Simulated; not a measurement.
Si3H3OCl: results and run times by method

Si3H3OCl has 8 atoms, and is taken here as neutral and with spin multiplicity 1. A run at the CCSD(T)/def2-SVP level (101 basis functions) took 4.2 s, on 2 threads of an Intel Xeon 6975P-C (Granite Rapids). Every run below took under ten seconds.

Neighbour distances: Si–Cl 2.04 Å, Si–Si 2.27 to 2.53 Å, Si–O 1.65 to 1.76 Å, Si–H 1.49 to 1.52 Å. Single points, computed with an electronic-structure code. Hardware for each run: 2 threads of an Intel Xeon 6975P-C (Granite Rapids).

Method   Basis                       Energy (hartree)  Correlation energy (hartree)  Wall time  Notes
MP2      def2-TZVPP (241 functions)  −1403.80895       −0.76988                      5.4 s      21 frozen orbitals
CCSD(T)  def2-SVP (101 functions)    −1403.13007       −0.66438                      4.2 s      21 frozen orbitals

No cost ratio is given, since the runs differ in settings.

The CCSD(T)/def2-SVP run was launched with:
    dft run input.yaml --threads 2 --pin off --max-ram 4350MiB --events-out events.jsonl --progress --plain --runs-dir runs

Times are wall-clock times, each measured once on a shared host, where other jobs can slow it. The program was a development build of December 2026, and later builds may differ in speed. Unless noted, its times include a search for a lower state from other starts. Results belong to these settings; their convergence is not shown here.
